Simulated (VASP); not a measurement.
# LaTi6O16 at 2 levels of theory: results, times and hardware

The system is a supercell of composition LaTi6O16 with a charge of −4 per cell. A run at the r²SCANh level (23 atoms, 1×1×1 k mesh) needed 6.2 min in VASP, on one NVIDIA H100 GPU and 1 MPI rank on an AMD EPYC 7R13 (Zen 3).

Cell: 23 atoms, edges of 6.567, 6.567 and 5.927 Å, angles of 90°, 11.11 Å³ per atom. Single points with forces, stress and populations, computed with VASP 6.6.1. Settings: a 1×1×1 k mesh; spin-polarised; total moment held.
- PBE (plane waves to 520 eV with PAW (La, O, Ti_sv)): 3.4 min with 1 MPI rank on an AMD EPYC 7R13 (Zen 3); largest force 0.180 eV/Å, net moment 1.00 μB
- r²SCANh (plane waves to 580 eV with PAW (La, O, Ti_sv); PRECFOCK = Fast; also fields on a grid): 6.2 min on one NVIDIA H100 GPU and 1 MPI rank on an AMD EPYC 7R13 (Zen 3); largest force 1.328 eV/Å, net moment 1.00 μB

No cost ratio is given, since the runs differ in hardware and settings. The time of r²SCANh includes a first step with PBE, which took 2.1 min. A busy host probably lengthened the run of r²SCANh.

Each step of the r²SCANh run was launched with `mpirun -np 1 vasp_gam > vasp.out`.

Each time is the wall time of a single run on a host shared with other jobs, which makes it rough. Other jobs may have used the GPU too. The 1×1×1 mesh is coarse, and a denser one would cost more. The results hold for the settings shown, and need not be converged.
